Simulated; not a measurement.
# What LDA and CCSD(T) cost for B2SiH6

B2SiH6 (SMILES B[SiH2]B) has 9 atoms, and is taken here as neutral and with spin multiplicity 1. A run at the CCSD(T)/def2-TZVPP level (188 basis functions) needed 26 s, on 2 threads of an Arm Neoverse V1. Every run below took under a minute.

Neighbour distances: B–Si 2.01 Å, Si–H 1.49 Å, B–H 1.20 Å. Single points, run with an electronic-structure code. Hardware for each run: 2 threads of an Arm Neoverse V1.

| Method | Basis | Energy (hartree) | Correlation energy (hartree) | HOMO–LUMO gap (eV) | Dipole (D) | Wall time | Notes |
| --- | --- | --- | --- | --- | --- | --- | --- |
| LDA | def2-TZVPP (188 functions) | −340.92872 | – | 2.71 | – | 0.95 s |  |
| BLYP-D4 | def2-TZVPP (188 functions) | −342.70442 | – | 2.92 | – | 2.0 s |  |
| B97M-V | def2-TZVPP (188 functions) | −342.68456 | – | 3.34 | – | 9.0 s |  |
| r²SCAN-D4 | def2-TZVPP (188 functions) | −342.66638 | – | 3.38 | 0.14 | 3.8 s | also forces |
| HSE06-D4 | def2-TZVPP (188 functions) | −342.52292 | – | 4.14 | – | 2.5 s |  |
| PBE0-D4 | def2-TZVPP (188 functions) | −342.53462 | – | 4.92 | – | 2.3 s |  |
| r²SCANh-D4 | def2-TZVPP (188 functions) | −342.66471 | – | 4.12 | – | 4.0 s |  |
| B2PLYP | def2-TZVPP (188 functions) | −342.55178 | – | – | – | 3.9 s | 7 frozen orbitals |
| MP2 | def2-QZVPP (364 functions) | −342.10513 | −0.34847 | – | – | 15 s | 7 frozen orbitals |
| RPA@PBE | def2-TZVPP (188 functions) | −342.37937 | −0.67278 | – | – | 3.7 s | 7 frozen orbitals |
| CCSD(T) | def2-TZVPP (188 functions) | −342.14052 | −0.39530 | – | – | 26 s | 7 frozen orbitals |

At the same numerical settings on the same kind of machine, B2PLYP/def2-TZVPP took about 1.9 times as long as BLYP-D4/def2-TZVPP, RPA@PBE/def2-TZVPP about 1.8 times and CCSD(T)/def2-TZVPP about 13 times. No ratio to BLYP-D4/def2-TZVPP is drawn for r²SCAN-D4/def2-TZVPP or MP2/def2-QZVPP, since the runs differ in settings.

The CCSD(T)/def2-TZVPP run was launched with `dft run in.yaml --threads 2 --pin off --events-out ev --progress --plain --max-ram 4352MiB`.

Each time is the wall time of a single run on a shared host, where other jobs can slow it. The times of the program are those of a development build of December 2026. Unless noted, its times include a search for a lower state from other starts. Results belong to these settings; their convergence is not shown here.
